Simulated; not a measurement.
The cost of calculations on CH2AlGaO

CH2AlGaO (SMILES [AlH2][C][O][Ga]) has 6 atoms, and is taken here as neutral and with spin multiplicity 3, which need not be its ground state. A run at the r²SCAN-D4/def2-SVP level (88 basis functions) took 3.0 s, on 2 threads of an Arm Neoverse V1. Every run below took under ten seconds.

Neighbour distances: Ga–O 1.81 Å, Al–C 1.90 Å, C–O 1.29 Å, Al–H 1.55 to 1.56 Å. Single points, computed with an electronic-structure code. Settings: unrestricted. Hardware for each run: 2 threads of an Arm Neoverse V1.

Method     Basis                    Energy (hartree)  Wall time  Notes
r²SCAN-D4  def2-SVP (88 functions)  −2281.23011       3.0 s      no search from other starts
HF         STO-3G (39 functions)    −2252.32920       6.6 s

No cost ratio is given, since the runs differ in settings. ⟨S²⟩ of the unrestricted determinant reaches 3.35, against 2.00 for a pure spin state.

The r²SCAN-D4/def2-SVP run was launched with:
    dft run input.yaml --threads 2 --pin off --max-ram 4350MiB --events-out events.jsonl --progress --plain --runs-dir runs

Each time is the wall time of a single run on a host shared with other jobs, which makes it rough. The times of the program are those of a development build of December 2026. Unless noted, its times include a search for a lower state from other starts. Results belong to these settings; their convergence is not shown here.
